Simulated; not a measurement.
# Timings for C5H16Si2: PBE, PBE0 and more

C5H16Si2 has 23 atoms, and is taken here with a charge of +1 and with spin multiplicity 2. A run at the PBE0-D4/def2-TZVP level (325 basis functions) finished in 19 s, on 4 threads of an Arm Neoverse V2.

Neighbour distances: Si–Si 2.35 Å, Si–C 1.89 Å, Si–H 1.50 Å, C–H 1.10 Å. Single points, run with an electronic-structure code. Settings: def2-TZVP (325 functions); unrestricted; no search from other starts. Each one ran with 4 threads of an Arm Neoverse V2.

| Method | Energy (hartree) | Wall time | Notes |
| --- | --- | --- | --- |
| PBE-D4 | −778.40525 | 8.5 s | started from an earlier run |
| HF | −776.36107 | 14 s | started from an earlier run |
| PBE0-D4 | −778.49819 | 19 s |  |

No ratio to PBE-D4 is drawn for PBE0-D4, since the runs differ in settings.

The PBE0-D4 run was launched with `dft run in.yaml --threads 4 --pin off --events-out ev --progress --plain --max-ram 8704MiB`.

Each time is the wall time of a single run on a host shared with other jobs, which makes it rough. The times of the program are those of a development build of December 2026. The results hold for the settings shown, and need not be converged.
